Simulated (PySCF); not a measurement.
C8H22N2Si at 2 levels of theory: results, times and hardware

C8H22N2Si (SMILES CC[Si](CC)(N(C)C)N(C)C) has 33 atoms, and is taken here as neutral and with spin multiplicity 1. An NMR calculation at the PBE0/pcSseg-1 level (304 basis functions) finished in 42 s in PySCF, on 2 threads of an AMD EPYC 9R45 (Zen 5). Every run below took under a minute.

Neighbour distances include: Si–N 1.74 Å, Si–C 1.89 Å, C–N 1.44 Å, C–C 1.53 Å. NMR calculations, computed with PySCF 2.14.0 (with in-house routines). Settings: pcSseg-1 (304 functions); density fitting. Hardware for each run: 2 threads of an AMD EPYC 9R45 (Zen 5).

Method  Mean C shielding (ppm)  Mean H shielding (ppm)  HOMO–LUMO gap (eV)  Wall time  Notes
KT2     159.6                   29.41                   4.75                46 s
PBE0    162.0                   29.62                   6.88                42 s       also field gradients and fields on a grid

No cost ratio is given, since the runs differ in settings.

Each time is the wall time of a single run on a shared host, where other jobs can slow it. Results belong to these settings; their convergence is not shown here.
